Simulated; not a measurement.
# C5H3FN2: results and run times by method

C5H3FN2 (SMILES C#Cc1c[nH]nc1F) has 11 atoms, and is taken here as neutral and with spin multiplicity 1. A run at the CCSD(T)/def2-SVP level (127 basis functions) finished in 30 s, on 2 threads of an Arm Neoverse V2. Every run below took under a minute.

Neighbour distances include: C–F 1.32 Å, N–N 1.35 Å, C–N 1.32 to 1.35 Å, C–C 1.22 to 1.43 Å. Single points, run with an electronic-structure code. Each run used 2 threads of an Arm Neoverse V2.
- MP2 (def2-TZVPP, 290 functions; 8 frozen orbitals): 12 s; energy −400.88373 hartree, correlation energy −1.40950 hartree
- CCSD(T) (def2-SVP, 127 functions; 8 frozen orbitals): 30 s; energy −400.22319 hartree, correlation energy −1.21240 hartree

No cost ratio is given, since the runs differ in settings.

Another geometry was used too. Neighbour distances include: C–F 1.32 Å, N–N 1.33 Å, C–N 1.31 to 1.35 Å, C–C 1.20 to 1.42 Å. Single point, computed with an electronic-structure code. Settings: def2-SVP (127 functions); no search from other starts. r²SCAN-D4 took 1.9 s on 2 threads of an Arm Neoverse V2. Result: energy −401.07459 hartree, HOMO–LUMO gap 4.94 eV.

The CCSD(T)/def2-SVP run was launched with `dft run input.yaml --threads 2 --pin off --max-ram 5220MiB --events-out events.jsonl --progress --plain --runs-dir runs`.

Times are wall-clock times, each measured once on a host shared with other jobs, which makes it rough. The times of the program are those of a development build of December 2026. Unless noted, its times include a search for a lower state from other starts. Results belong to these settings; their convergence is not shown here.
